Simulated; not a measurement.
# C2H3OZn: results and run times by method

C2H3OZn (SMILES O=C[CH2][Zn]) has 7 atoms, and is taken here as neutral and with spin multiplicity 2. A run at the CCSD(T)/def2-SVP level (88 basis functions) needed 26 s, on 2 threads of an Arm Neoverse V2. Every run below took under a minute.

Neighbour distances: Zn–C 2.08 Å, C–O 1.22 Å, C–C 1.46 Å, C–H 1.10 to 1.12 Å. Single points, computed with an electronic-structure code. Settings: unrestricted. Each run used 2 threads of an Arm Neoverse V2.
- PBE0 (def2-TZVPD, 192 functions; also forces): 8.1 s; energy −1932.22519 hartree, dipole 3.66 D
- MP2 (def2-TZVPP, 199 functions; 8 frozen orbitals): 8.4 s; energy −1931.54129 hartree, correlation energy −1.37089 hartree
- CCSD(T) (def2-SVP, 88 functions; 8 frozen orbitals): 26 s; energy −1930.56945 hartree, correlation energy −0.82511 hartree

No ratio to PBE0/def2-TZVPD is drawn for MP2/def2-TZVPP or CCSD(T)/def2-SVP, since the runs differ in settings.

The CCSD(T)/def2-SVP run was launched with `dft run input.yaml --threads 2 --pin off --max-ram 4350MiB --events-out events.jsonl --progress --plain --runs-dir runs`.

Times are wall-clock times, each measured once on a shared host, where other jobs can slow it. The program was a development build of December 2026, and later builds may differ in speed. Unless noted, its times include a search for a lower state from other starts. Results belong to these settings; their convergence is not shown here.
